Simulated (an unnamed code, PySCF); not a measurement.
# C4H10O2S: results and run times by method

C4H10O2S (SMILES CC(C)S(C)(=O)=O) has 17 atoms, and is taken here as neutral and with spin multiplicity 1. A run at the CCSD(T)/def2-TZVPP level (368 basis functions) needed 19 s in the unnamed code, on one NVIDIA H100 GPU and 2 threads of an AMD EPYC 7R13 (Zen 3).

Neighbour distances: S–O 1.44 Å, C–S 1.77 to 1.80 Å, C–C 1.52 Å, C–H 1.09 Å. Single points, computed with the unnamed code. Each run used one NVIDIA H100 GPU and 2 threads of an AMD EPYC 7R13 (Zen 3).

| Method | Basis | Energy (hartree) | Correlation energy (hartree) | HOMO–LUMO gap (eV) | Dipole (D) | Wall time | Notes |
| --- | --- | --- | --- | --- | --- | --- | --- |
| LDA | def2-TZVPP (368 functions) | −703.29889 | – | 6.68 | – | 2.0 s |  |
| revPBE-D4 | def2-TZVPP (368 functions) | −707.09932 | – | 6.70 | – | 2.6 s |  |
| B97M-V | def2-TZVPP (368 functions) | −707.08398 | – | 7.25 | – | 6.0 s |  |
| r²SCAN-D4 | def2-TZVPP (368 functions) | −707.03550 | – | 7.60 | 4.31 | 5.5 s | also forces |
| HSE06-D4 | def2-TZVPP (368 functions) | −706.71892 | – | 8.13 | – | 4.0 s |  |
| PBE0-D4 | def2-TZVPP (368 functions) | −706.74377 | – | 8.91 | – | 3.4 s |  |
| r²SCANh-D4 | def2-TZVPP (368 functions) | −707.01712 | – | 8.40 | – | 3.6 s |  |
| B2PLYP | def2-TZVPP (368 functions) | −706.84423 | – | – | – | 2.7 s | 11 frozen orbitals |
| MP2 | def2-QZVPP (712 functions) | −706.16664 | −1.47201 | – | – | 7.0 s | 11 frozen orbitals |
| RPA@PBE | def2-TZVPP (368 functions) | −706.77912 | −2.20263 | – | – | 4.6 s | 11 frozen orbitals |
| CCSD(T) | def2-TZVPP (368 functions) | −706.14198 | −1.47553 | – | – | 19 s | 11 frozen orbitals |

No ratio to LDA/def2-TZVPP is drawn for the higher levels, because of different settings or a GPU on a shared host.

Neighbour distances: S–O 1.44 Å, C–S 1.77 to 1.80 Å, C–C 1.52 Å, C–H 1.09 Å. NMR calculations, run with PySCF 2.14.0 (with in-house routines). Settings: pcSseg-2 (399 functions); density fitting. Each run used 2 threads of an Intel Xeon at 2.5 GHz.

| Method | Mean C shielding (ppm) | Mean H shielding (ppm) | HOMO–LUMO gap (eV) |
| --- | --- | --- | --- |
| KT3 | 150.4 | 29.83 | 6.25 |
| B97-2 | 152.6 | 29.86 | 8.20 |

The CCSD(T)/def2-TZVPP run was launched with `dft run in.yaml --threads 2 --pin off --events-out ev --progress --plain --max-ram 20480MiB --backend cuda --devices 0, --max-vram 18GiB`.

Times are wall-clock times, each measured once on a host shared with other jobs, which makes it rough. Other jobs may have used the GPU too. The unnamed code was a development build of December 2026, and later builds may differ in speed. Unless noted, its times include a search for a lower state from other starts. Results belong to these settings; their convergence is not shown here.
